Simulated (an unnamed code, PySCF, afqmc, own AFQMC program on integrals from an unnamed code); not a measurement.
# SiNH3: results and run times by method

SiNH3 has 5 atoms, and is taken here with a charge of +1 and with spin multiplicity 2. A run at the CCSDT(Q)/cc-pVTZ level (106 basis functions) took 40 s in the unnamed code, on one NVIDIA H100 GPU and 2 threads of an AMD EPYC 7R13 (Zen 3).

Neighbour distances: Si–N 1.59 Å, Si–H 1.48 to 1.49 Å, N–H 1.01 Å. Single points, computed with the unnamed code. Settings: unrestricted.

| Method | Basis | Energy (hartree) | Correlation energy (hartree) | Wall time | Hardware | Notes |
| --- | --- | --- | --- | --- | --- | --- |
| LDA | cc-pVTZ (106 functions) | −344.03266 | – | 2.3 s | 1 × NVIDIA H100 + 2 threads, AMD EPYC 7R13 (Zen 3) |  |
| PBE | cc-pVTZ (106 functions) | −345.45321 | – | 2.2 s | 1 × NVIDIA H100 + 2 threads, AMD EPYC 7R13 (Zen 3) |  |
| r²SCAN | cc-pVTZ (106 functions) | −345.61668 | – | 2.8 s | 1 × NVIDIA H100 + 2 threads, AMD EPYC 7R13 (Zen 3) |  |
| HF | cc-pVTZ (106 functions) | −344.81056 | – | 4.6 s | 1 thread, AMD EPYC 7R13 (Zen 3) |  |
| B3LYP | cc-pVTZ (106 functions) | −345.69768 | – | 2.2 s | 1 × NVIDIA H100 + 2 threads, AMD EPYC 7R13 (Zen 3) |  |
| PBE0 | cc-pVTZ (106 functions) | −345.48344 | – | 1.9 s | 1 × NVIDIA H100 + 2 threads, AMD EPYC 7R13 (Zen 3) |  |
| ωB97M-V | cc-pVTZ (106 functions) | −345.62533 | – | 2.8 s | 1 × NVIDIA H100 + 2 threads, AMD EPYC 7R13 (Zen 3) |  |
| B2PLYP | cc-pVTZ (106 functions) | −345.50983 | – | 3.1 s | 1 × NVIDIA H100 + 2 threads, AMD EPYC 7R13 (Zen 3) | 6 frozen orbitals |
| RPA@PBE | cc-pVTZ (106 functions) | −345.28551 | −0.51621 | 2.8 s | 1 × NVIDIA H100 + 2 threads, AMD EPYC 7R13 (Zen 3) | 6 frozen orbitals |
| CCSD(T) | cc-pVTZ (106 functions) | −345.11911 | −0.30853 | 6.5 s | 1 × NVIDIA H100 + 2 threads, AMD EPYC 7R13 (Zen 3) | 6 frozen orbitals |
| CCSD(T) | def2-QZVPP (217 functions) | −345.14933 | −0.32589 | 28 s | 1 × NVIDIA H100 + 1 thread, AMD EPYC 7R13 (Zen 3) | 6 frozen orbitals |
| CCSDT(Q) | cc-pVTZ (106 functions) | −345.12103 | −0.31045 | 40 s | 1 × NVIDIA H100 + 2 threads, AMD EPYC 7R13 (Zen 3) | 6 frozen orbitals |

No ratio to PBE/cc-pVTZ is drawn for the higher levels, because of different hardware or settings or searches for a lower state. CCSDT(Q)/cc-pVTZ lies 1.92 millihartree below CCSD(T)/cc-pVTZ.

The geometry is the same as above. Single point, run with afqmc (an in-house AFQMC program). Settings: cc-pVTZ (106 functions); unrestricted; 11 correlated electrons; integrals made beforehand. AFQMC/CISD (phaseless, with the CISD trial state; statistical error 0.19 millihartree) result: energy −345.12057 hartree.

A busy host probably lengthened the run of AFQMC/CISD.

Another geometry was used too. Neighbour distances: Si–N 1.63 Å, Si–H 1.48 Å, N–H 1.02 Å. Single points, computed with PySCF 2.14.0 (with in-house routines). Settings: ma-def2-TZVP (94 functions); unrestricted. Each run used 1 thread of an Intel Xeon at 2.8 GHz.

| Method | Energy (hartree) | Correlation energy (hartree) | Notes |
| --- | --- | --- | --- |
| HF | −344.83716 | – | density fitting |
| ωB97X-D3(BJ) | −345.73655 | – | density fitting |
| MP2 | −345.09455 | −0.25737 | 6 frozen orbitals |
| CCSD(T) | −345.13783 | −0.30065 | 6 frozen orbitals |

No ratio to HF is drawn for ωB97X-D3(BJ), MP2 or CCSD(T), because of different settings or a very short run. MP2 gives 86 % of the correlation energy of CCSD(T).

Another geometry was used too. Neighbour distances: Si–N 1.75 Å, Si–H 1.50 Å, N–H 1.02 Å. Single points, run with the unnamed code. Settings: cc-pVDZ (47 functions). Each run used 1 thread of an Arm Neoverse V1.

| Method | Energy (hartree) | Wall time | Notes |
| --- | --- | --- | --- |
| PBE | −345.41273 | 1.0 s | unrestricted |
| SC-NEVPT2(11,6) | −344.93849 | 0.39 s | frozen core; restricted open-shell; no search from other starts |

No ratio is drawn from the two times, since the runs differ in settings.

The CCSDT(Q)/cc-pVTZ run was launched with `dft run in.yaml --threads 2 --pin off --events-out ev --progress --plain --max-ram 23808MiB --backend cuda --devices 0, --max-vram 18GiB`.

Times are wall-clock times, each measured once on a host shared with other jobs, which makes it rough. Other jobs may have used the GPU too. The times of the unnamed code are those of a development build of December 2026. Unless noted, its times include a search for a lower state from other starts. The results hold for the settings shown, and need not be converged.
